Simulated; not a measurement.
Timings for BSiH2OCl: PBE, CCSD(T) and more

BSiH2OCl has 6 atoms, and is taken here with a charge of +1 and with spin multiplicity 2. A run at the CCSD(T)/def2-TZVPP level (174 basis functions) needed 1.9 min, on 2 threads of an Arm Neoverse V2. Every run below took under five minutes.

Neighbour distances include: B–Cl 1.72 Å, Si–O 1.75 Å, B–Si 1.89 Å, B–O 1.34 Å. Single points, run with an electronic-structure code. Settings: unrestricted. Each one ran with 2 threads of an Arm Neoverse V2.

Method     Basis                       Energy (hartree)  Correlation energy (hartree)  Wall time  Notes
PBE-D4     def2-TZVPP (174 functions)  −850.30043        –                             3.9 s
r²SCAN-D4  def2-TZVPP (174 functions)  −850.64207        –                             7.5 s
B3LYP-D4   def2-TZVPP (174 functions)  −850.79003        –                             4.6 s
PBE0-D4    def2-TZVPP (174 functions)  −850.35942        –                             4.3 s
ωB97M-V    def2-TZVPP (174 functions)  −850.66725        –                             15 s
B2PLYP     def2-TZVPP (174 functions)  −850.42386        –                             8.0 s      12 frozen orbitals
MP2        def2-QZVPP (314 functions)  −849.62370        −0.65338                      24 s       12 frozen orbitals
CCSD(T)    def2-TZVPP (174 functions)  −849.61033        −0.66635                      1.9 min    12 frozen orbitals

No ratio to PBE-D4/def2-TZVPP is drawn for the higher levels, because of different settings or searches for a lower state.

The CCSD(T)/def2-TZVPP run was launched with:
    dft run in.yaml --threads 2 --pin off --events-out ev --progress --plain --max-ram 4352MiB

Times are wall-clock times, each measured once on a shared host, where other jobs can slow it. The times of the program are those of a development build of December 2026. Unless noted, its times include a search for a lower state from other starts. Results belong to these settings; their convergence is not shown here.
